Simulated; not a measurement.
The cost of calculations on CH4AlLiSn

CH4AlLiSn has 8 atoms, and is taken here as neutral and with spin multiplicity 1. A run at the r²SCAN-D4/def2-SVP level (87 basis functions) finished in 1.6 s, on 2 threads of an Arm Neoverse V2. Every run below took under ten seconds.

Neighbour distances include: Al–Sn 3.11 Å, Sn–C 2.03 Å, Al–C 1.94 Å, Li–Al 2.64 Å. Single points, computed with an electronic-structure code. Each run used 2 threads of an Arm Neoverse V2.

Method     Basis                    Energy (hartree)  Wall time  Notes
r²SCAN-D4  def2-SVP (87 functions)  −504.59210        1.6 s      no search from other starts; core potential
HF         STO-3G (50 functions)    −6249.22267       0.34 s

No ratio is drawn from the two times, since the runs differ in settings.

The r²SCAN-D4/def2-SVP run was launched with:
    dft run input.yaml --threads 2 --pin off --max-ram 4350MiB --events-out events.jsonl --progress --plain --runs-dir runs

Each time is the wall time of a single run on a host shared with other jobs, which makes it rough. The times of the program are those of a development build of December 2026. Unless noted, its times include a search for a lower state from other starts. Results belong to these settings; their convergence is not shown here.
